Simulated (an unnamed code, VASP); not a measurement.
# How long does HSE06 take for AgAlS2?

The system is a crystal of composition AgAlS2. A run at the HSE06 level (8 atoms, 2×2×2 k mesh) took 12 min in VASP, with 1 MPI rank on an AMD EPYC 7R13 (Zen 3).

Starting cell: 8 atoms, space group I-42d, edges of 6.588 Å, angles of 128.7°, 128.7° and 75.5°, 21.18 Å³ per atom. Relaxation of cell and atoms, computed with the unnamed code. Settings: plane waves to 420 eV with PAW; an 8×8×8 k mesh; no spin polarisation; PBE. Result: relaxed volume 21.66 Å³/atom, gap 1.87 eV.

Another cell: 8 atoms, space group I-42d, edges of 5.779, 5.779 and 6.626 Å, angles of 64.1°, 64.1° and 90°, 21.78 Å³ per atom. Single point with forces and stress, run with VASP 6.6.1. Settings: plane waves to 400 eV with PAW (Ag, Al, S); a 2×2×2 k mesh; no spin polarisation. HSE06 took 12 min with 1 MPI rank on an AMD EPYC 7R13 (Zen 3). Result: gap 2.52 eV, pressure −2.8 GPa, largest force 1.577 eV/Å.

The forces show that the atoms are well away from equilibrium. The time of HSE06 includes a first step with PBE, which took 23 s. A busy host probably lengthened the run of HSE06.

Each step of the HSE06 run was launched with `mpirun -np 1 vasp_std > vasp.out`.

Each time is the wall time of a single run on a host shared with other jobs, which makes it rough. The unnamed code was a development build of December 2026. Gaps are read on the k mesh, which can miss the band edges. Results belong to these settings; their convergence is not shown here.
